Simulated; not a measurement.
Au2Bi at 2 levels of theory: results, times and hardware

The system is a crystal of composition Au2Bi. A relaxation of cell and atoms at the r²SCAN level (3 atoms, 6×6×6 k mesh) took 24 s, on 1 thread of a virtual AMD Turin (Zen 5). Every run below took under a minute.

Starting cell: 3 atoms, space group Fm-3m, edges of 4.490 Å, angles of 60°, 21.34 Å³ per atom. Relaxations of cell and atoms, computed with an electronic-structure code. Settings: a 6×6×6 k mesh; no spin polarisation.

Method  Basis        Relaxed volume (Å³/atom)  Gap (eV)  Wall time  Hardware
PBE     PAW, 420 eV  25.97                     none      5.5 s      1 thread, Intel Xeon 6975P-C (Granite Rapids)
r²SCAN  PAW, 500 eV  25.18                     none      24 s       1 thread, virtual AMD Turin (Zen 5)

No ratio is drawn from the two times, since the runs differ in hardware and settings.

The r²SCAN run was launched with:
    dft run input.yaml --threads 1 --pin off --max-ram 3072MiB --backend cpu --events-out ev --progress --plain --runs-dir out

Each time is the wall time of a single run on a shared host, where other jobs can slow it. The program was a development build of December 2026, and later builds may differ in speed. Results belong to these settings; their convergence is not shown here.
